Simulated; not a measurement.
# Al2H2F4 at 2 levels of theory: results, times and hardware

Al2H2F4 has 8 atoms, and is taken here as neutral and with spin multiplicity 1. A run at the r²SCAN-D4/def2-SVP level (102 basis functions) needed 1.9 s, on 2 threads of an Arm Neoverse V2. Every run below took under ten seconds.

Neighbour distances: Al–Al 2.69 Å, Al–F 1.71 Å, F–H 0.95 Å. No bond of normal length joins Al2F2, HF and HF, which come within 1.68 Å. Single points, run with an electronic-structure code. Hardware for each run: 2 threads of an Arm Neoverse V2.

| Method | Basis | Energy (hartree) | HOMO–LUMO gap (eV) | Wall time | Notes |
| --- | --- | --- | --- | --- | --- |
| r²SCAN-D4 | def2-SVP (102 functions) | −884.83988 | 1.97 | 1.9 s | no search from other starts |
| HF | STO-3G (40 functions) | −871.24082 | – | 0.14 s |  |

No ratio is drawn from the two times, since the runs differ in settings.

The r²SCAN-D4/def2-SVP run was launched with `dft run input.yaml --threads 2 --pin off --max-ram 5220MiB --events-out events.jsonl --progress --plain --runs-dir runs`.

Times are wall-clock times, each measured once on a shared host, where other jobs can slow it. The times of the program are those of a development build of December 2026. Unless noted, its times include a search for a lower state from other starts. The results hold for the settings shown, and need not be converged.
